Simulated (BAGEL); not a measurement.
# Timings for CH4AlS: HF, B3LYP and more

CH4AlS has 7 atoms, and is taken here with a charge of +1 and with spin multiplicity 1. A run at the B3LYP/6-311+G** level (106 basis functions) finished in 11 s in BAGEL, on 1 thread of an Arm Neoverse V2. Every run below took under a minute.

Neighbour distances: Al–S 2.21 Å, Al–C 1.96 Å, S–H 1.34 Å, C–H 1.09 to 1.10 Å. Single points, run with BAGEL 1.2.2. Settings: 6-311+G** (106 functions); density fitting with qzvpp-jkfit. Hardware for each run: 1 thread of an Arm Neoverse V2.

| Method | Energy (hartree) | HOMO–LUMO gap (eV) | Wall time |
| --- | --- | --- | --- |
| HF | −679.41491 | 8.91 | 1.6 s |
| B3LYP | −680.93298 | 3.05 | 11 s |
| PBE0 | −680.58275 | 3.53 | 9.6 s |

No ratio to HF is drawn for B3LYP or PBE0, because of a very short run.

The B3LYP run was launched with `BAGEL_NUM_THREADS=1 BAGEL calc.json > calc.out`.

Each time is the wall time of a single run on a shared host, where other jobs can slow it. The results hold for the settings shown, and need not be converged.
